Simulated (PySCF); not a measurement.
# How long does PBE0 take for C2H10NOSi?

C2H10NOSi (SMILES C[NH2+]CO[SiH3]) has 15 atoms, and is taken here with a charge of +1 and with spin multiplicity 1. An NMR calculation at the PBE0/pcSseg-1 level (142 basis functions) finished in 25 s in PySCF, on 1 thread of an Arm Neoverse N1. Every run below took under five minutes.

Neighbour distances include: Si–O 1.68 Å, C–O 1.35 Å, C–N 1.47 to 1.51 Å, Si–H 1.45 to 1.46 Å. NMR calculations with field gradients, run with PySCF 2.14.0 (with in-house routines). Settings: density fitting. Hardware for each run: 1 thread of an Arm Neoverse N1.

| Method | Basis | Mean C shielding (ppm) | Mean H shielding (ppm) | HOMO–LUMO gap (eV) | Wall time |
| --- | --- | --- | --- | --- | --- |
| KT3 | aug-pcSseg-1 (227 functions) | 126.2 | 27.08 | 5.70 | 69 s |
| revPBE | pcSseg-1 (142 functions) | 123.4 | 27.13 | 6.06 | 33 s |
| PBE0 | pcSseg-1 (142 functions) | 128.8 | 27.12 | 8.46 | 25 s |

At the same numerical settings on the same kind of machine, PBE0/pcSseg-1 took about 0.76 times as long as revPBE/pcSseg-1. A ratio under one can come from fewer iterations or a quieter host.

Each time is the wall time of a single run on a host shared with other jobs, which makes it rough. The results hold for the settings shown, and need not be converged.
